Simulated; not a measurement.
# How long does CCSD(T) take for B7?

B7 has 7 atoms, and is taken here with a charge of −1 and with spin multiplicity 1. A run at the CCSD(T)/def2-TZVPPD level (259 basis functions) finished in 4.7 min, on 4 threads of an AMD EPYC 7B13 (Zen 3), building on an earlier run.

Neighbour distances: B–B 1.52 to 1.89 Å. Single points, run with an electronic-structure code. Settings: no search from other starts; started from an earlier run. Each run used 4 threads of an AMD EPYC 7B13 (Zen 3).

| Method | Basis | Energy (hartree) | Correlation energy (hartree) | HOMO–LUMO gap (eV) | Wall time | Notes |
| --- | --- | --- | --- | --- | --- | --- |
| BLYP-D4 | def2-TZVPD (259 functions) | −173.73871 | – | 0.79 | 2.7 s |  |
| PBE-D4 | def2-TZVPD (259 functions) | −173.54119 | – | 0.76 | 2.6 s | also forces |
| r²SCAN-D4 | def2-TZVPD (259 functions) | −173.68694 | – | 0.85 | 3.5 s |  |
| HSE06-D4 | def2-TZVPD (259 functions) | −173.53944 | – | 1.35 | 2.9 s |  |
| PBE0-D4 | def2-TZVPD (259 functions) | −173.55083 | – | 2.05 | 3.7 s |  |
| r²SCANh-D4 | def2-TZVPD (259 functions) | −173.67577 | – | 1.35 | 4.0 s |  |
| MP2 | def2-TZVPD (259 functions) | −173.24495 | −0.72122 | – | 7.0 s | 7 frozen orbitals |
| CCSD(T) | def2-TZVPPD (259 functions) | −173.31269 | −0.78895 | – | 4.7 min | 7 frozen orbitals |

No ratio to PBE-D4/def2-TZVPD is drawn for the higher levels, since the runs differ in settings.

The CCSD(T)/def2-TZVPPD run was launched with `dft run in.yaml --threads 4 --pin off --events-out ev --progress --plain --max-ram 4787MiB`.

Each time is the wall time of a single run on a shared host, where other jobs can slow it. The times of the program are those of a development build of December 2026. Results belong to these settings; their convergence is not shown here.
